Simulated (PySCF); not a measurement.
# Timings for BH2I: PBE, CCSDT and more

BH2I (SMILES BI) has 4 atoms, and is taken here as neutral and with spin multiplicity 3, which need not be its ground state. A run at the CCSDT/STO-6G level (34 basis functions) took 4.8 s in PySCF, on 1 thread of an Arm Neoverse V1.

Neighbour distances: B–I 2.08 Å, B–H 1.17 Å. Single points, computed with PySCF 2.14.0. Settings: STO-6G (34 functions); unrestricted.

| Method | Energy (hartree) | Correlation energy (hartree) | Dipole (D) | Wall time | Hardware | Notes |
| --- | --- | --- | --- | --- | --- | --- |
| PBE | −6913.10589 | – | 1.93 | 7.8 s | 1 thread, Arm Neoverse V2 |  |
| r²SCAN | −6913.92417 | – | 2.06 | 11 s | 1 thread, Arm Neoverse V2 |  |
| B3LYP | −6913.75917 | – | 2.31 | 8.1 s | 1 thread, Arm Neoverse V2 |  |
| PBE0 | −6913.41612 | – | 2.25 | 7.8 s | 1 thread, Arm Neoverse V2 |  |
| B2PLYP | −6913.13177 | – | – | 8.4 s | 1 thread, Arm Neoverse V2 | 19 frozen orbitals |
| MP2 | −6911.27873 | −0.03337 | – | 2.4 s | 1 thread, Arm Neoverse V1 | 19 frozen orbitals |
| CISD | −6911.29559 | −0.05023 | – | 2.4 s | 1 thread, Arm Neoverse V1 | 19 frozen orbitals |
| CCSD(T) | −6911.29743 | −0.05207 | – | 2.5 s | 1 thread, Arm Neoverse V1 | 19 frozen orbitals |
| CCSDT | −6911.29772 | −0.05236 | – | 4.8 s | 1 thread, Arm Neoverse V1 | 19 frozen orbitals |

At the same numerical settings on the same kind of machine, r²SCAN took about 1.5 times as long as PBE, PBE0 about as long and B2PLYP about 1.1 times. No ratio to PBE is drawn for some of the others, since the runs differ in hardware. CCSDT lies 0.29 millihartree below CCSD(T).

The CCSDT run was launched with `OMP_NUM_THREADS=1 python input.py`.

Each time is the wall time of a single run on a host shared with other jobs, which makes it rough. Results belong to these settings; their convergence is not shown here.
